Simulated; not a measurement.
# What HF and r²SCAN cost for C2H2Si

C2H2Si (SMILES C#C[SiH]) has 5 atoms, and is taken here as neutral and with spin multiplicity 3, which need not be its ground state. A run at the r²SCAN-D4/def2-SVP level (56 basis functions) finished in 2.2 s, on 1 thread of an Arm Neoverse V1. Every run below took under ten seconds.

Neighbour distances: Si–C 1.80 Å, C–C 1.22 Å, Si–H 1.45 Å, C–H 1.05 Å. Single points, run with an electronic-structure code. Settings: unrestricted. Each one ran with 1 thread of an Arm Neoverse V1.

| Method | Basis | Energy (hartree) | Wall time | Notes |
| --- | --- | --- | --- | --- |
| r²SCAN-D4 | def2-SVP (56 functions) | −366.52002 | 2.2 s | no search from other starts |
| HF | STO-3G (21 functions) | −361.39896 | 0.10 s |  |

No cost ratio is given, since the runs differ in settings. ⟨S²⟩ of the unrestricted determinant reaches 2.35, against 2.00 for a pure spin state.

The r²SCAN-D4/def2-SVP run was launched with `dft run input.yaml --threads 1 --pin off --max-ram 2610MiB --events-out events.jsonl --progress --plain --runs-dir runs`.

Each time is the wall time of a single run on a host shared with other jobs, which makes it rough. The program was a development build of December 2026, and later builds may differ in speed. Unless noted, its times include a search for a lower state from other starts. Results belong to these settings; their convergence is not shown here.
